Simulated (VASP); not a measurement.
# Timings for Zr2N: PBE, r²SCAN and more

The system is a slab of composition Zr2N. A run at the r²SCAN level (3 atoms, 18×18×1 k mesh) took 37 min in VASP, with 1 MPI rank on an Intel Xeon.

Cell: 3 atoms, edges of 3.217, 3.217 and 30.000 Å, angles of 90°, 90° and 120°. Single points with forces and stress, run with VASP 6.6.1. Settings: no spin polarisation.

| Method | Basis | k mesh | Gap (eV) | Largest force (eV/Å) | Wall time | Hardware | Notes |
| --- | --- | --- | --- | --- | --- | --- | --- |
| PBE-D3(BJ) | PAW (N, Zr_sv), 520 eV | 15×15×1 | none | 0.026 | 3.4 min | 1 MPI rank, Intel Xeon | also fields on a grid |
| revPBE-D3(BJ) | PAW (N, Zr_sv), 520 eV | 15×15×1 | none | 0.126 | 15 min | 1 MPI rank, AMD EPYC (Zen 5) | symmetry off |
| r²SCAN | PAW (N, Zr_sv), 580 eV | 18×18×1 | none | 0.115 | 37 min | 1 MPI rank, Intel Xeon | also fields on a grid |

No ratio to PBE-D3(BJ) is drawn for r²SCAN, since the runs differ in settings. The time of r²SCAN includes a first step with PBE, which took 6.1 min.

Each step of the r²SCAN run was launched with `mpirun -np 1 vasp_std > vasp.out`.

Each time is the wall time of a single run on a shared host, where other jobs can slow it. The results hold for the settings shown, and need not be converged.
